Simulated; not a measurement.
How long does HSE06 take for NiIn31As32?

The system is a supercell of composition NiIn31As32 with a charge of +1 per cell. A run at the HSE06 level (64 atoms, 1×1×1 shifted k mesh) needed 57 s, on one NVIDIA GB200 GPU and 8 threads of an Arm Neoverse V2.

Cell: 64 atoms, edges of 12.175 Å, angles of 90°, 28.20 Å³ per atom. Single point with forces, populations and analysis of states, run with an electronic-structure code. Settings: plane waves to 420 eV with PAW; a 1×1×1 shifted k mesh; no spin polarisation; symmetry off. HSE06 took 57 s on one NVIDIA GB200 GPU and 8 threads of an Arm Neoverse V2. Result: largest force 0.355 eV/Å.

At one k point in this cell, the results of HSE06 may be off.

Starting cell: 64 atoms, edges of 12.175 Å, angles of 90°, 28.20 Å³ per atom. Its atoms' positions may differ from those above. Relaxation of the atoms, run with an electronic-structure code. Further output: populations. Settings: plane waves to 420 eV with PAW; a 1×1×1 shifted k mesh; no spin polarisation; symmetry off. PBEsol took 5.6 s on one NVIDIA GB200 GPU and 8 threads of an Arm Neoverse V2. Result: gap 0.44 eV.

The HSE06 run was launched with:
    dft run in.yaml --threads 8 --pin off --max-ram 118750MiB --runs-dir r --events-out ev --progress --plain --backend cuda --devices 0, --max-vram 170GiB

Times are wall-clock times, each measured once on a shared host, where other jobs can slow it. Other jobs may have used the GPU too. The times of the program are those of a development build of December 2026. Gaps lie between the cell's highest filled and lowest empty level on the k mesh. Results belong to these settings; their convergence is not shown here.
